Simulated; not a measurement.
# AlSnPH3F: results and run times by method

AlSnPH3F (SMILES [F][AlH][Sn][PH2]) has 7 atoms, and is taken here as neutral and with spin multiplicity 1. A run at the r²SCAN-D4/def2-SVP level (91 basis functions) finished in 3.3 s, on 1 thread of an Arm Neoverse V1. Every run below took under ten seconds.

Neighbour distances include: Sn–P 2.52 Å, Al–Sn 2.72 Å, Al–F 1.66 Å, P–H 1.39 Å. Single points, computed with an electronic-structure code. Hardware for each run: 1 thread of an Arm Neoverse V1.
- r²SCAN-D4 (def2-SVP, 91 functions; no search from other starts; core potential): 3.3 s; energy −899.50993 hartree, HOMO–LUMO gap 1.55 eV
- HF (STO-3G, 53 functions): 0.76 s; energy −6639.01689 hartree

No cost ratio is given, since the runs differ in settings.

The r²SCAN-D4/def2-SVP run was launched with `dft run input.yaml --threads 1 --pin off --max-ram 2610MiB --events-out events.jsonl --progress --plain --runs-dir runs`.

Each time is the wall time of a single run on a host shared with other jobs, which makes it rough. The times of the program are those of a development build of December 2026. Unless noted, its times include a search for a lower state from other starts. The results hold for the settings shown, and need not be converged.
